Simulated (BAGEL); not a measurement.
# Timings for C2H4BClN: HF and B3LYP

C2H4BClN (SMILES C[BH-](Cl)C#N) has 9 atoms, and is taken here with a charge of −1 and with spin multiplicity 1. A run at the B3LYP/def2-SVP level (94 basis functions) took 20 s in BAGEL, on 1 thread of an Arm Neoverse V2.

Neighbour distances include: B–Cl 1.92 Å, C–N 1.15 Å, B–C 1.55 to 1.63 Å, C–H 1.09 Å. Single points, run with BAGEL 1.2.2. Settings: def2-SVP (94 functions); density fitting with qzvpp-jkfit. Hardware for each run: 1 thread of an Arm Neoverse V2.

| Method | Energy (hartree) | HOMO–LUMO gap (eV) | Wall time |
| --- | --- | --- | --- |
| HF | −616.53442 | 14.96 | 1.8 s |
| B3LYP | −618.28762 | 7.87 | 20 s |

No cost ratio is given, because of a very short run.

The B3LYP run was launched with `BAGEL_NUM_THREADS=1 BAGEL job.json > job.out`.

Each time is the wall time of a single run on a host shared with other jobs, which makes it rough. Results belong to these settings; their convergence is not shown here.
